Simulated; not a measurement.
# How long does CCSD(T) take for Si2H4OF2?

Si2H4OF2 (SMILES O[Si](F)(F)[SiH3]) has 9 atoms, and is taken here as neutral and with spin multiplicity 1. A run at the CCSD(T)/def2-QZVPP level (431 basis functions) finished in 18 s, on one NVIDIA H100 GPU and 2 threads of an AMD EPYC 7R13 (Zen 3).

Neighbour distances include: Si–Si 2.33 Å, Si–F 1.59 Å, Si–O 1.62 Å, Si–H 1.48 to 1.49 Å. The geometry need not be a minimum. Single points, run with an electronic-structure code.

| Method | Basis | Energy (hartree) | Correlation energy (hartree) | HOMO–LUMO gap (eV) | Wall time | Hardware | Notes |
| --- | --- | --- | --- | --- | --- | --- | --- |
| BLYP-D4 | def2-TZVPP (233 functions) | −856.61477 | – | – | 1.4 s | 4 threads, AMD EPYC 7R13 (Zen 3) |  |
| PBE-D4 | def2-TZVPP (233 functions) | −856.06643 | – | – | 1.3 s | 4 threads, AMD EPYC 7R13 (Zen 3) |  |
| B97M-V | def2-TZVPP (233 functions) | −856.39293 | – | – | 4.2 s | 4 threads, AMD EPYC 7R13 (Zen 3) |  |
| r²SCAN-D4 | def2-TZVPP (233 functions) | −856.46865 | – | – | 2.3 s | 4 threads, AMD EPYC 7R13 (Zen 3) |  |
| B3LYP-D4 | def2-TZVPP (233 functions) | −856.69257 | – | – | 1.6 s | 4 threads, AMD EPYC 7R13 (Zen 3) |  |
| PBE0-D4 | def2-TZVPP (233 functions) | −856.12465 | – | 9.03 | 1.9 s | 4 threads, AMD EPYC 7R13 (Zen 3) |  |
| ωB97M-V | def2-TZVPP (233 functions) | −856.52187 | – | – | 4.3 s | 4 threads, AMD EPYC 7R13 (Zen 3) |  |
| PBE-QIDH | def2-TZVPP (233 functions) | −855.92175 | – | – | 3.3 s | 4 threads, AMD EPYC 7R13 (Zen 3) | 13 frozen orbitals |
| MP2 | def2-QZVPP (431 functions) | −855.38116 | −1.06515 | – | 2.5 s | 1 × NVIDIA H100 + 4 threads, AMD EPYC 7R13 (Zen 3) | 13 frozen orbitals |
| RPA@PBE | def2-TZVPP (233 functions) | −855.76163 | −1.54932 | – | 2.8 s | 4 threads, AMD EPYC 7R13 (Zen 3) | 13 frozen orbitals |
| CCSD(T) | def2-TZVPP (233 functions) | −855.32269 | −1.03880 | – | 2.6 s | 1 × NVIDIA H100 + 4 threads, AMD EPYC 7R13 (Zen 3) | 13 frozen orbitals |
| CCSD(T) | def2-QZVPP (431 functions) | −855.43956 | −1.12355 | – | 18 s | 1 × NVIDIA H100 + 2 threads, AMD EPYC 7R13 (Zen 3) | 13 frozen orbitals |

On like hardware and at like settings, ωB97M-V/def2-TZVPP took about as long as B97M-V/def2-TZVPP, PBE-QIDH/def2-TZVPP about 0.80 times as long and RPA@PBE/def2-TZVPP about 0.66 times as long. A ratio under one can come from fewer iterations or a quieter host. No ratio to B97M-V/def2-TZVPP is drawn for MP2/def2-QZVPP, CCSD(T)/def2-TZVPP or CCSD(T)/def2-QZVPP, since the runs differ in hardware or settings. MP2/def2-QZVPP gives 95 % of the correlation energy of CCSD(T)/def2-QZVPP.

The CCSD(T)/def2-QZVPP run was launched with `dft run in.yaml --threads 2 --pin off --events-out ev --progress --plain --max-ram 22528MiB --backend cuda --devices 0, --max-vram 18GiB`.

Each time is the wall time of a single run on a host shared with other jobs, which makes it rough. Other jobs may have used the GPU too. The times of the program are those of a development build of December 2026. Unless noted, its times include a search for a lower state from other starts. Results belong to these settings; their convergence is not shown here.
